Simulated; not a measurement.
# In3Ga13N16 at 2 levels of theory: results, times and hardware

The system is a periodic cell of composition In3Ga13N16. A run at the HSE06 level (96 atoms, 1×1×1 k mesh) needed 48 s, on one NVIDIA GB300 GPU and 8 threads of an Arm Neoverse V2. Every run below took under a minute.

Cell: 96 atoms, space group P1, edges of 9.692, 11.284 and 10.585 Å, angles of 90°, 12.06 Å³ per atom. Single point with forces, populations and analysis of states, run with an electronic-structure code. Settings: plane waves to 420 eV with PAW; a 1×1×1 k mesh; no spin polarisation. HSE06 took 48 s on one NVIDIA GB300 GPU and 8 threads of an Arm Neoverse V2. Result: gap 2.55 eV, largest force 0.190 eV/Å.

Starting cell: 96 atoms, space group P1, edges of 9.750, 11.258 and 10.572 Å, angles of 90°, 12.09 Å³ per atom. Relaxation of the atoms and part of the cell, computed with an electronic-structure code. Further output: populations. Settings: plane waves to 420 eV with PAW; a 1×1×1 shifted k mesh; no spin polarisation. PBEsol took 11 s on one NVIDIA GB300 GPU and 8 threads of an Arm Neoverse V2. Result: relaxed volume 12.06 Å³/atom, gap 3.71 eV.

Each time is the wall time of a single run on a shared host, where other jobs can slow it. Other jobs may have used the GPU too. The program was a development build of December 2026, and later builds may differ in speed. Gaps are read on the k mesh, which can miss the band edges. Results belong to these settings; their convergence is not shown here.
